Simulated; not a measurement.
MgSiH4O2 at 11 levels of theory: results, times and hardware

MgSiH4O2 (SMILES [OH][Mg][O][SiH3]) has 8 atoms, and is taken here as neutral and with spin multiplicity 1. A run at the CCSD(T)/def2-TZVPP level (192 basis functions) needed 52 s, on 4 threads of an Arm Neoverse V1. Every run below took under a minute.

Neighbour distances: Si–O 1.61 Å, Mg–O 1.76 to 1.79 Å, Si–H 1.49 Å, O–H 0.95 Å. Single points, run with an electronic-structure code. Hardware for each run: 4 threads of an Arm Neoverse V1.

Method        Basis                       Energy (hartree)  Correlation energy (hartree)  HOMO–LUMO gap (eV)  Dipole (D)  Wall time  Notes
LDA           def2-TZVPP (192 functions)  −639.41685        –                             4.43                –           0.75 s
BLYP-D4       def2-TZVPP (192 functions)  −642.62153        –                             4.38                –           1.4 s
B97M-V        def2-TZVPP (192 functions)  −642.46597        –                             4.91                –           6.0 s
r²SCAN-D4     def2-TZVPP (192 functions)  −642.50836        –                             5.34                2.09        3.0 s      also forces
CAM-B3LYP-D4  def2-TZVPP (192 functions)  −642.60378        –                             8.84                –           1.9 s
HSE06-D4      def2-TZVPP (192 functions)  −642.22129        –                             5.93                –           1.8 s
PBE0-D4       def2-TZVPP (192 functions)  −642.24084        –                             6.69                –           1.6 s
B2PLYP        def2-TZVPP (192 functions)  −642.35680        –                             –                   –           2.8 s      8 frozen orbitals
MP2           def2-QZVPP (367 functions)  −641.74560        −0.90058                      –                   –           9.0 s      8 frozen orbitals
RPA@PBE       def2-TZVPP (192 functions)  −642.04782        −1.27729                      –                   –           3.9 s      8 frozen orbitals
CCSD(T)       def2-TZVPP (192 functions)  −641.67569        −0.85810                      –                   –           52 s       8 frozen orbitals

On like hardware and at like settings, B2PLYP/def2-TZVPP took about 2.1 times as long as BLYP-D4/def2-TZVPP, RPA@PBE/def2-TZVPP about 2.9 times and CCSD(T)/def2-TZVPP about 38 times. No ratio to BLYP-D4/def2-TZVPP is drawn for r²SCAN-D4/def2-TZVPP or MP2/def2-QZVPP, since the runs differ in settings.

The CCSD(T)/def2-TZVPP run was launched with:
    dft run in.yaml --threads 4 --pin off --events-out ev --progress --plain --max-ram 10444MiB

Times are wall-clock times, each measured once on a host shared with other jobs, which makes it rough. The times of the program are those of a development build of December 2026. Unless noted, its times include a search for a lower state from other starts. Results belong to these settings; their convergence is not shown here.
